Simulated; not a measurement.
C3H9BSi: results and run times by method

C3H9BSi (SMILES C=C([SiH3])BC) has 14 atoms, and is taken here as neutral and with spin multiplicity 1. A run at the CCSD(T)/def2-TZVPP level (292 basis functions) took 6.0 min, on 4 threads of an Arm Neoverse N1. Every run below took under ten minutes.

Neighbour distances include: Si–C 1.87 Å, C–C 1.34 Å, B–C 1.55 to 1.56 Å, Si–H 1.49 Å. Single points, computed with an electronic-structure code. Each one ran with 4 threads of an Arm Neoverse N1.

Method     Basis                       Energy (hartree)  Correlation energy (hartree)  HOMO–LUMO gap (eV)  Dipole (D)  Wall time  Notes
PBE-D4     def2-TZVPP (292 functions)  −433.74393        –                             4.07                0.53        5.5 s      also forces
r²SCAN-D4  def2-TZVPP (292 functions)  −433.98556        –                             4.56                0.58        9.5 s      also forces
PBE0-D4    def2-TZVPP (292 functions)  −433.80230        –                             6.34                –           6.0 s
ωB97M-V    def2-TZVPP (292 functions)  −433.99663        –                             10.62               0.62        23 s       also forces
ωB97X-V    def2-TZVPP (292 functions)  −434.02163        –                             10.93               –           17 s
B2PLYP     def2-TZVPP (292 functions)  −433.84259        –                             –                   –           12 s       9 frozen orbitals
MP2        def2-QZVPP (568 functions)  −433.29053        −0.77251                      –                   –           55 s       9 frozen orbitals
CCSD(T)    def2-TZVPP (292 functions)  −433.32275        −0.82034                      –                   –           6.0 min    9 frozen orbitals

On like hardware and at like settings, r²SCAN-D4/def2-TZVPP took about 1.7 times as long as PBE-D4/def2-TZVPP, and ωB97M-V/def2-TZVPP about 4.1 times. No ratio to PBE-D4/def2-TZVPP is drawn for the other higher levels, since the runs differ in settings.

The CCSD(T)/def2-TZVPP run was launched with:
    dft run in.yaml --threads 4 --pin off --events-out ev --progress --plain --max-ram 10444MiB

Times are wall-clock times, each measured once on a host shared with other jobs, which makes it rough. The program was a development build of December 2026, and later builds may differ in speed. Unless noted, its times include a search for a lower state from other starts. Results belong to these settings; their convergence is not shown here.
